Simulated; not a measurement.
GaNH: results and run times by method

GaNH has 3 atoms, and is taken here as neutral and with spin multiplicity 2. A run at the CCSDT(Q)/cc-pVDZ level (46 basis functions) took 28 s, on 1 thread of an Arm Neoverse V2. Every run below took under a minute.

Neighbour distances: Ga–N 2.06 Å, N–H 1.03 Å. Single points, run with an electronic-structure code. Hardware for each run: 1 thread of an Arm Neoverse V2.

Method          Basis                   Energy (hartree)  Correlation energy (hartree)  Wall time  Notes
PBE             cc-pVDZ (46 functions)  −1979.74388       –                             3.1 s      unrestricted
r²SCAN          cc-pVDZ (46 functions)  −1980.05480       –                             9.0 s      unrestricted
HF              cc-pVDZ (46 functions)  −1978.20084       –                             2.5 s      unrestricted
B3LYP           cc-pVDZ (46 functions)  −1980.15520       –                             4.3 s      unrestricted
PBE0            cc-pVDZ (46 functions)  −1979.78224       –                             4.4 s      unrestricted
ωB97M-V         cc-pVDZ (46 functions)  −1979.97740       –                             19 s       unrestricted
B2PLYP          cc-pVDZ (46 functions)  −1979.63248       –                             6.0 s      15 frozen orbitals; unrestricted
RPA@PBE         cc-pVDZ (46 functions)  −1978.50312       −0.33245                      5.5 s      15 frozen orbitals; unrestricted
SC-NEVPT2(9,7)  STO-3G (24 functions)   −1955.34621       –                             7.0 s      restricted open-shell
CCSD(T)         cc-pVDZ (46 functions)  −1978.41446       −0.21362                      14 s       15 frozen orbitals; unrestricted
CCSDT(Q)        cc-pVDZ (46 functions)  −1978.41596       −0.21512                      28 s       15 frozen orbitals; unrestricted

No ratio to PBE/cc-pVDZ is drawn for the higher levels, because of different settings or searches for a lower state. CCSDT(Q)/cc-pVDZ lies 1.50 millihartree below CCSD(T)/cc-pVDZ.

The CCSDT(Q)/cc-pVDZ run was launched with:
    dft run in.yaml --threads 1 --pin off --events-out ev --progress --plain --max-ram 2393MiB

Times are wall-clock times, each measured once on a host shared with other jobs, which makes it rough. The times of the program are those of a development build of December 2026. Unless noted, its times include a search for a lower state from other starts. Results belong to these settings; their convergence is not shown here.
